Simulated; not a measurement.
CH3BF: results and run times by method

CH3BF (SMILES [CH2]BF) has 6 atoms, and is taken here as neutral and with spin multiplicity 2. A run at the CCSD(T)/def2-TZVPP level (135 basis functions) finished in 43 s, on 2 threads of an Arm Neoverse V1.

Neighbour distances: B–F 1.33 Å, B–C 1.53 Å, C–H 1.09 Å, B–H 1.20 Å. Single points, run with an electronic-structure code. Settings: def2-TZVPP (135 functions); unrestricted. Hardware for each run: 2 threads of an Arm Neoverse V1.

Method     Energy (hartree)  Correlation energy (hartree)  Wall time  Notes
PBE-D4     −164.46968        –                             1.8 s
r²SCAN-D4  −164.58481        –                             3.6 s
B3LYP-D4   −164.68163        –                             2.0 s
PBE0-D4    −164.48520        –                             2.0 s
ωB97M-V    −164.60369        –                             7.0 s
CCSD(T)    −164.35803        −0.53001                      43 s       3 frozen orbitals

No ratio to PBE-D4 is drawn for the higher levels, because of different settings or searches for a lower state.

The CCSD(T) run was launched with:
    dft run in.yaml --threads 2 --pin off --events-out ev --progress --plain --max-ram 4352MiB

Times are wall-clock times, each measured once on a host shared with other jobs, which makes it rough. The times of the program are those of a development build of December 2026. Unless noted, its times include a search for a lower state from other starts. Results belong to these settings; their convergence is not shown here.
